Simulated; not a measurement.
# Ge3H8O10: results and run times by method

Ge3H8O10 has 21 atoms, and is taken here as neutral and with spin multiplicity 3, which need not be its ground state. A run at the PBE0-D4/def2-SVP level (276 basis functions) took 62 s, on 4 threads of an Intel Xeon at 2.5 GHz.

Neighbour distances: Ge–O 1.65 to 2.17 Å, O–O 1.46 to 1.57 Å, Ge–H 1.53 Å, O–H 0.98 to 1.01 Å. Single points, computed with an electronic-structure code. Settings: def2-SVP (276 functions); unrestricted; no search from other starts. Hardware for each run: 4 threads of an Intel Xeon at 2.5 GHz.
- PBE-D4 (started from an earlier run): 24 s; energy −6984.89025 hartree
- r²SCAN-D4 (started from an earlier run): 48 s; energy −6986.19595 hartree
- PBE0-D4: 62 s; energy −6984.99169 hartree

No ratio to PBE-D4 is drawn for r²SCAN-D4 or PBE0-D4, because of different settings or a start from an earlier run.

The PBE0-D4 run was launched with `dft run in.yaml --threads 4 --pin off --events-out ev --progress --plain --max-ram 6963MiB`.

Times are wall-clock times, each measured once on a shared host, where other jobs can slow it. The program was a development build of December 2026, and later builds may differ in speed. Results belong to these settings; their convergence is not shown here.
